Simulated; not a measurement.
# The cost of calculations on PtI4

The system is a crystal of composition PtI4. A run at the r²SCAN level (10 atoms, 4×4×6 k mesh) needed 2.3 min, on 1 thread of an Arm Neoverse V1. Every run below took under ten minutes.

Cell: 10 atoms, space group P4/mnc, edges of 7.833, 7.833 and 6.586 Å, angles of 90°, 40.40 Å³ per atom. Single points with forces and stress, run with an electronic-structure code. Settings: a 4×4×6 k mesh; no spin polarisation. Each run used 1 thread of an Arm Neoverse V1.

| Method | Basis | Gap (eV) | Pressure (GPa) | Largest force (eV/Å) | Wall time | Notes |
| --- | --- | --- | --- | --- | --- | --- |
| PBE | PAW, 420 eV | none | 0.0 | 0.001 | 6.9 min | also bands on a path, DOS, Bader charges, populations and fields on a grid |
| r²SCAN | PAW, 500 eV | none | −0.8 | 0.065 | 2.3 min |  |

No cost ratio is given, since the runs differ in settings.

The r²SCAN run was launched with `dft run input.yaml --threads 1 --pin off --max-ram 2560MiB --backend cpu --events-out ev --progress --plain --runs-dir out`.

Times are wall-clock times, each measured once on a shared host, where other jobs can slow it. The times of the program are those of a development build of December 2026. Results belong to these settings; their convergence is not shown here.
